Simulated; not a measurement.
# How long does r²SCAN take for InAlSbHO?

InAlSbHO has 5 atoms, and is taken here as neutral and with spin multiplicity 1. A run at the r²SCAN-D4/def2-SVP level (89 basis functions) finished in 3.9 s, on 1 thread of an Arm Neoverse V1. Every run below took under ten seconds.

Neighbour distances include: In–Sb 2.88 Å, In–Al 2.83 Å, Sb–O 2.16 Å, In–O 2.53 Å. Single points, run with an electronic-structure code. Each run used 1 thread of an Arm Neoverse V1.

| Method | Basis | Energy (hartree) | HOMO–LUMO gap (eV) | Wall time | Notes |
| --- | --- | --- | --- | --- | --- |
| r²SCAN-D4 | def2-SVP (89 functions) | −748.62690 | 0.42 | 3.9 s | no search from other starts; core potential |
| HF | STO-3G (69 functions) | −12247.60028 | – | 3.3 s |  |

No ratio is drawn from the two times, since the runs differ in settings.

The r²SCAN-D4/def2-SVP run was launched with `dft run input.yaml --threads 1 --pin off --max-ram 2610MiB --events-out events.jsonl --progress --plain --runs-dir runs`.

Each time is the wall time of a single run on a shared host, where other jobs can slow it. The program was a development build of December 2026, and later builds may differ in speed. Unless noted, its times include a search for a lower state from other starts. Results belong to these settings; their convergence is not shown here.
